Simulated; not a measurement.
Cu34Sn at 3 levels of theory: results, times and hardware

The system is a supercell of composition Cu34Sn. A run at the r²SCAN level (35 atoms, 3×3×2 k mesh) needed 18 s, on one NVIDIA H100 GPU and 2 threads of an AMD EPYC 7R13 (Zen 3).

Cell: 35 atoms, edges of 7.701, 7.701 and 10.268 Å, angles of 60°, 12.30 Å³ per atom. Single points with forces, run with an electronic-structure code. Settings: a 3×3×2 k mesh; no spin polarisation. Each run used one NVIDIA H100 GPU and 2 threads of an AMD EPYC 7R13 (Zen 3).

Method  Basis                         Gap (eV)  Largest force (eV/Å)  Wall time
LDA     PAW (an earlier set), 420 eV  none      0.134                 11 s
PBEsol  PAW (an earlier set), 420 eV  none      0.068                 9.0 s
r²SCAN  PAW (an earlier set), 500 eV  none      0.076                 18 s

No ratio to LDA is drawn for r²SCAN, since the runs differ in settings.

Times are wall-clock times, each measured once on a host shared with other jobs, which makes it rough. Other jobs may have used the GPU too. The times of the program are those of a development build of December 2026. The results hold for the settings shown, and need not be converged.
